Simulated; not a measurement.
# NbNH3SOCl at 2 levels of theory: results, times and hardware

NbNH3SOCl (SMILES [NH2][Nb]([OH])(=[S])[Cl]) has 8 atoms, and is taken here as neutral and with spin multiplicity 3, which need not be its ground state. A run at the ωB97X/def2-mTZVPP level (150 basis functions) took 44 s, on 4 threads of an Arm Neoverse V1.

Neighbour distances include: Nb–Cl 2.30 Å, Nb–S 2.14 Å, Nb–O 1.88 Å, Nb–N 1.94 Å. Single points, run with an electronic-structure code. Settings: unrestricted. Each run used 4 threads of an Arm Neoverse V1.

| Method | Basis | Energy (hartree) | Dipole (D) | Wall time | Notes |
| --- | --- | --- | --- | --- | --- |
| SVWN5 | ANO-RCC-VTZP (238 functions) | −4804.00810 | 2.59 | 37 s | scalar-relativistic; also forces |
| ωB97X | def2-mTZVPP (150 functions) | −1047.25908 | – | 44 s | core potential |

No ratio is drawn from the two times, since the runs differ in settings.

The ωB97X/def2-mTZVPP run was launched with `dft run in.yaml --threads 4 --pin off --events-out ev --progress --plain --max-ram 10444MiB`.

Each time is the wall time of a single run on a host shared with other jobs, which makes it rough. The times of the program are those of a development build of December 2026. Unless noted, its times include a search for a lower state from other starts. Results belong to these settings; their convergence is not shown here.
